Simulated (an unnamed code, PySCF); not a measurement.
# Timings for C5H13B: r²SCAN, CCSD(T) and more

C5H13B (SMILES CBCCCC) has 19 atoms, and is taken here as neutral and with spin multiplicity 1. A run at the CCSD(T)/def2-SVP level (149 basis functions) took 27 s in the unnamed code, on 4 threads of an Arm Neoverse V1.

Neighbour distances: C–C 1.53 Å, B–C 1.57 Å, C–H 1.10 to 1.12 Å, B–H 1.22 Å. Single points, computed with the unnamed code. Hardware for each run: 4 threads of an Arm Neoverse V1.

| Method | Basis | Energy (hartree) | Correlation energy (hartree) | Wall time | Notes |
| --- | --- | --- | --- | --- | --- |
| MP2 | def2-TZVPP (368 functions) | −222.66091 | −0.98544 | 7.8 s | 6 frozen orbitals |
| CCSD(T) | def2-SVP (149 functions) | −222.35918 | −0.92063 | 27 s | 6 frozen orbitals |

No cost ratio is given, since the runs differ in settings.

Another geometry was used too. Neighbour distances: C–C 1.52 to 1.53 Å, B–C 1.57 to 1.58 Å, C–H 1.09 to 1.10 Å, B–H 1.18 Å. NMR calculation with field gradients, computed with PySCF 2.14.0 (with in-house routines). Settings: pcSseg-1 (167 functions); density fitting; PBE0. Result: mean C shielding 160.6 ppm, mean H shielding 29.94 ppm, HOMO–LUMO gap 7.58 eV.

Another geometry was used too. Neighbour distances: C–C 1.52 to 1.53 Å, B–C 1.57 to 1.58 Å, C–H 1.09 to 1.10 Å, B–H 1.17 Å. Single point, computed with the unnamed code. Settings: def2-SVP (149 functions); no search from other starts. r²SCAN-D4 took 1.8 s on 4 threads of an Arm Neoverse V1. Result: energy −222.89293 hartree.

The CCSD(T)/def2-SVP run was launched with `dft run input.yaml --threads 4 --pin off --max-ram 7830MiB --events-out events.jsonl --progress --plain --runs-dir runs`.

Each time is the wall time of a single run on a shared host, where other jobs can slow it. The times of the unnamed code are those of a development build of December 2026. Unless noted, its times include a search for a lower state from other starts. The results hold for the settings shown, and need not be converged.
